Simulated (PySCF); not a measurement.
# The cost of calculations on C5H9ClSi2

C5H9ClSi2 (SMILES C#C[Si]1(Cl)CCC[SiH2]1) has 17 atoms, and is taken here as neutral and with spin multiplicity 1. An NMR calculation at the PBE0/pcSseg-1 level (202 basis functions) finished in 40 s in PySCF, on 1 thread of an Arm Neoverse V2. Every run below took under a minute.

Neighbour distances include: Si–Cl 2.08 Å, Si–Si 2.34 Å, Si–C 1.83 to 1.91 Å, C–C 1.22 to 1.54 Å. NMR calculations, run with PySCF 2.14.0 (with in-house routines). Settings: pcSseg-1 (202 functions); density fitting. Hardware for each run: 1 thread of an Arm Neoverse V2.
- B97-2: 30 s; mean C shielding 133.7 ppm, mean H shielding 29.43 ppm, HOMO–LUMO gap 6.27 eV
- PBE0 (also field gradients and fields on a grid): 40 s; mean C shielding 133.0 ppm, mean H shielding 29.30 ppm, HOMO–LUMO gap 6.51 eV

No ratio is drawn from the two times, since the runs differ in settings.

Times are wall-clock times, each measured once on a shared host, where other jobs can slow it. Results belong to these settings; their convergence is not shown here.
